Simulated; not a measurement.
# What HF and r²SCAN cost for C5H2ClFO2

C5H2ClFO2 (SMILES O=c1occ(F)cc1Cl) has 11 atoms, and is taken here as neutral and with spin multiplicity 1. A run at the r²SCAN-D4/def2-SVP level (140 basis functions) took 2.0 s, on 4 threads of an Arm Neoverse V1. Every run below took under ten seconds.

Neighbour distances include: C–Cl 1.71 Å, C–F 1.34 Å, C–O 1.20 to 1.38 Å, C–C 1.35 to 1.47 Å. Single points, run with an electronic-structure code. Each run used 4 threads of an Arm Neoverse V1.
- r²SCAN-D4 (def2-SVP, 140 functions; no search from other starts): 2.0 s; energy −901.47105 hartree
- HF (STO-3G, 51 functions): 0.24 s; energy −888.42247 hartree

No cost ratio is given, since the runs differ in settings.

The r²SCAN-D4/def2-SVP run was launched with `dft run input.yaml --threads 4 --pin off --max-ram 7830MiB --events-out events.jsonl --progress --plain --runs-dir runs`.

Each time is the wall time of a single run on a shared host, where other jobs can slow it. The times of the program are those of a development build of December 2026. Unless noted, its times include a search for a lower state from other starts. The results hold for the settings shown, and need not be converged.
